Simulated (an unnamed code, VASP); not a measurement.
# TlAsF6: PBEsol and r²SCAN

The system is a crystal of composition TlAsF6. A relaxation of cell and atoms at the r²SCAN+rVV10 level (8 atoms, 4×4×4 k mesh) needed 59 min in VASP, with 1 MPI rank on an Intel Xeon.

Starting cell: 8 atoms, space group Fm-3m, edges of 6.391 Å, angles of 60°, 23.08 Å³ per atom. Relaxation of cell and atoms, run with VASP 6.6.1. Settings: plane waves to 660 eV with PAW (As, F, Tl_d); a 4×4×4 k mesh; no spin polarisation. r²SCAN+rVV10 took 59 min with 1 MPI rank on an Intel Xeon. Result: relaxed volume 22.34 Å³/atom, gap 4.97 eV.

The time of r²SCAN+rVV10 includes a first relaxation with PBE, which took 6.5 min.

Starting cell: 8 atoms, space group Fm-3m, edges of 5.522 Å, angles of 60°, 14.88 Å³ per atom. Relaxation of cell and atoms, run with the unnamed code. Settings: plane waves to 420 eV with PAW; a 6×6×6 k mesh; no spin polarisation; PBEsol. Result: relaxed volume 23.08 Å³/atom, gap 4.66 eV.

Each step of the r²SCAN+rVV10 run was launched with `mpirun -np 1 vasp_std > vasp.out`.

Times are wall-clock times, each measured once on a host shared with other jobs, which makes it rough. Gaps are read on the k mesh, which can miss the band edges. The results hold for the settings shown, and need not be converged.
